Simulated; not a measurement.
BSiHBrCl: results and run times by method

BSiHBrCl (SMILES [B]Cl.[SiH]Br) has 5 atoms, and is taken here as neutral and with spin multiplicity 1. A run at the CCSD(T)/6-31G* level (90 basis functions) needed 20 s, on 1 thread of an Intel Xeon at 2.5 GHz (Skylake/Cascade Lake).

Neighbour distances: Si–Br 2.28 Å, B–Cl 1.58 Å, Si–H 1.48 Å. No bond of normal length joins SiHBr and BCl, which come within 2.61 Å. Single points, run with an electronic-structure code. Settings: 6-31G* (90 functions). Each run used 1 thread of an Intel Xeon at 2.5 GHz (Skylake/Cascade Lake).

Method   Energy (hartree)  Correlation energy (hartree)  Wall time  Notes
PBE-D4   −3348.10328       –                             3.9 s
SVWN5    −3342.39448       –                             3.6 s
B97M-V   −3348.21324       –                             15 s
HF       −3345.68530       –                             7.8 s
B3LYP    −3348.92914       –                             6.6 s
revPBE0  −3348.55072       –                             6.6 s
ωB97M-V  −3348.67248       –                             21 s
B2PLYP   −3348.16420       –                             9.3 s      20 frozen orbitals
MP2      −3346.21080       −0.52550                      7.5 s      20 frozen orbitals
RPA@PBE  −3346.48986       −0.84758                      8.7 s      20 frozen orbitals
CCSD(T)  −3346.26804       −0.58274                      20 s       20 frozen orbitals

At the same numerical settings on the same kind of machine, B97M-V took about 3.9 times as long as PBE-D4, ωB97M-V about 5.3 times and B2PLYP about 2.4 times. No ratio to PBE-D4 is drawn for MP2, RPA@PBE or CCSD(T), because of different settings or searches for a lower state. MP2 gives 90 % of the correlation energy of CCSD(T).

The CCSD(T) run was launched with:
    dft run job.yaml --threads 1 --pin off --max-ram 2610MiB --events-out events.jsonl --progress --plain --runs-dir runs

Times are wall-clock times, each measured once on a shared host, where other jobs can slow it. The times of the program are those of a development build of December 2026. Unless noted, its times include a search for a lower state from other starts. The results hold for the settings shown, and need not be converged.
